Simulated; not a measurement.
# C3H7GeNO: results and run times by method

C3H7GeNO has 13 atoms, and is taken here as neutral and with spin multiplicity 3, which need not be its ground state. A run at the PBE0-D4/def2-TZVP level (245 basis functions) needed 63 s, on 2 threads of an AMD EPYC 7R13 (Zen 3).

Neighbour distances include: Ge–N 1.85 Å, Ge–C 1.96 Å, C–O 1.19 Å, C–N 1.21 Å. Single points, run with an electronic-structure code. Settings: def2-TZVP (245 functions); unrestricted; no search from other starts. Each one ran with 2 threads of an AMD EPYC 7R13 (Zen 3).

| Method | Energy (hartree) | Wall time | Notes |
| --- | --- | --- | --- |
| PBE-D4 | −2324.82254 | 25 s | started from an earlier run |
| r²SCAN-D4 | −2325.28363 | 63 s | started from an earlier run |
| PBE0-D4 | −2324.88012 | 63 s |  |

No ratio to PBE-D4 is drawn for r²SCAN-D4 or PBE0-D4, because of different settings or a start from an earlier run.

The PBE0-D4 run was launched with `dft run in.yaml --threads 2 --pin off --events-out ev --progress --plain --max-ram 32768MiB --backend cpu`.

Each time is the wall time of a single run on a host shared with other jobs, which makes it rough. The times of the program are those of a development build of December 2026. Results belong to these settings; their convergence is not shown here.
